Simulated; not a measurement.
Timings for CBrOS: PBE, CCSD(T) and more

CBrOS (SMILES O=C=S.[Br-]) has 4 atoms, and is taken here with a charge of −1 and with spin multiplicity 1. A run at the CCSD(T)/def2-TZVPPD level (185 basis functions) finished in 21 s, on 4 threads of an Arm Neoverse V2. Every run below took under a minute.

Neighbour distances: C–S 1.56 Å, C–O 1.15 Å. No bond of normal length joins Br and COS, which come within 3.38 Å. Single points, computed with an electronic-structure code. Each run used 4 threads of an Arm Neoverse V2.

Method     Basis                        Energy (hartree)  Correlation energy (hartree)  Wall time  Notes
BLYP-D4    def2-TZVPPD (185 functions)  −3085.87265       –                             2.1 s
PBE-D4     def2-TZVPPD (185 functions)  −3085.17739       –                             1.9 s
B97M-V     def2-TZVPPD (185 functions)  −3085.26329       –                             6.0 s
r²SCAN-D4  def2-TZVPPD (185 functions)  −3085.75154       –                             3.2 s
HF         STO-3G (37 functions)        −3048.94161       –                             0.15 s
B3LYP-D4   def2-TZVPPD (185 functions)  −3085.90202       –                             2.1 s
HSE06-D4   def2-TZVPPD (185 functions)  −3085.27802       –                             2.4 s
ωB97M-V    def2-TZVPPD (185 functions)  −3085.65513       –                             6.5 s
B2PLYP     def2-TZVPPD (185 functions)  −3085.26585       –                             4.1 s      16 frozen orbitals
MP2        def2-QZVPPD (306 functions)  −3084.08868       −1.19461                      9.0 s      16 frozen orbitals
CCSD(T)    def2-TZVPPD (185 functions)  −3083.71455       −0.88422                      21 s       16 frozen orbitals

On like hardware and at like settings, ωB97M-V/def2-TZVPPD took about 3.5 times as long as PBE-D4/def2-TZVPPD, B2PLYP/def2-TZVPPD about 2.2 times and CCSD(T)/def2-TZVPPD about 11 times. No ratio to PBE-D4/def2-TZVPPD is drawn for MP2/def2-QZVPPD, since the runs differ in settings.

The CCSD(T)/def2-TZVPPD run was launched with:
    dft run in.yaml --threads 4 --pin off --events-out ev --progress --plain --max-ram 9574MiB

Times are wall-clock times, each measured once on a shared host, where other jobs can slow it. The program was a development build of December 2026, and later builds may differ in speed. Unless noted, its times include a search for a lower state from other starts. Results belong to these settings; their convergence is not shown here.
